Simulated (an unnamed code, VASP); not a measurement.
# The cost of calculations on YF2

The system is a crystal of composition YF2. A run at the r²SCAN level (3 atoms, 10×10×10 k mesh) finished in 2.2 min in VASP, with 1 MPI rank on an AMD EPYC 9R14 (Zen 4).

Starting cell: 3 atoms, space group Fm-3m, edges of 4.049 Å, angles of 60°, 15.64 Å³ per atom. Relaxation of cell and atoms, run with the unnamed code. Further output: populations. Settings: plane waves to 420 eV with PAW; a 6×6×6 k mesh; spin-polarised; PBE. Result: relaxed volume 14.67 Å³/atom, no gap, net moment 0.89 μB.

Another cell: 3 atoms, space group Fm-3m, edges of 3.931 Å, angles of 60°, 14.32 Å³ per atom. Single point, run with VASP 6.6.1. Settings: plane waves to 520 eV with PAW (F, Y_sv); a 10×10×10 k mesh; no spin polarisation. r²SCAN took 2.2 min with 1 MPI rank on an AMD EPYC 9R14 (Zen 4). Result: no gap, pressure −1.2 GPa.

The time of r²SCAN includes a first step with PBE, which took 20 s.

Each step of the r²SCAN run was launched with `mpirun -np 1 vasp_std > vasp.out`.

Times are wall-clock times, each measured once on a shared host, where other jobs can slow it. Results belong to these settings; their convergence is not shown here.
